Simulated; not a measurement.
Timings for Sr3TaN3: PBE and r²SCAN

The system is a crystal of composition Sr3TaN3. A run at the r²SCAN level (14 atoms, 4×4×5 k mesh) finished in 3.4 min, on 1 thread of an Arm Neoverse V2.

Cell: 14 atoms, space group P6_3/m, edges of 7.956, 7.956 and 5.519 Å, angles of 90°, 90° and 120°, 21.61 Å³ per atom. Single points with forces, stress, populations and field gradients, computed with an electronic-structure code. Settings: a 4×4×5 k mesh; spin-polarised. Each one ran with 1 thread of an Arm Neoverse V2.

Method  Basis        Gap (eV)  Pressure (GPa)  Largest force (eV/Å)  Wall time
PBE     PAW, 420 eV  1.11      −0.4            0.103                 68 s
r²SCAN  PAW, 500 eV  1.33      −1.7            0.316                 3.4 min

No ratio is drawn from the two times, since the runs differ in settings.

The r²SCAN run was launched with:
    dft run input.yaml --threads 1 --pin off --max-ram 3072MiB --backend cpu --events-out ev --progress --plain --runs-dir out

Times are wall-clock times, each measured once on a host shared with other jobs, which makes it rough. The times of the program are those of a development build of December 2026. With spin, its times can include a search for a lower state. Gaps are read on the k mesh, which can miss the band edges. Some runs may not have reached the lowest state. The results hold for the settings shown, and need not be converged.
